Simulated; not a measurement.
Timings for C3H10B2O2: r²SCAN and PBE0

C3H10B2O2 (SMILES BOB(C)OCC) has 17 atoms, and is taken here as neutral and with spin multiplicity 3, which need not be its ground state. A run at the PBE0/def2-SVPD level (226 basis functions) finished in 8.4 s, on 4 threads of an Arm Neoverse V2. Every run below took under ten seconds.

Neighbour distances include: C–O 1.42 Å, B–O 1.35 to 1.39 Å, C–C 1.51 Å, B–C 1.57 Å. Single point, computed with an electronic-structure code. Settings: def2-SVPD (226 functions); unrestricted. PBE0 took 8.4 s on 4 threads of an Arm Neoverse V2. Result: energy −319.83188 hartree.

Another geometry was used too. Neighbour distances include: C–O 1.41 Å, B–O 1.30 to 1.36 Å, C–C 1.53 Å, B–C 1.60 Å. Single point, computed with an electronic-structure code. Settings: def2-SVP (148 functions); unrestricted; no search from other starts. r²SCAN-D4 took 3.3 s on 4 threads of an Arm Neoverse V2. Result: energy −320.00561 hartree.

The PBE0/def2-SVPD run was launched with:
    dft run input.yaml --threads 4 --pin off --max-ram 7830MiB --events-out events.jsonl --progress --plain --runs-dir runs

Times are wall-clock times, each measured once on a shared host, where other jobs can slow it. The times of the program are those of a development build of December 2026. Unless noted, its times include a search for a lower state from other starts. Results belong to these settings; their convergence is not shown here.
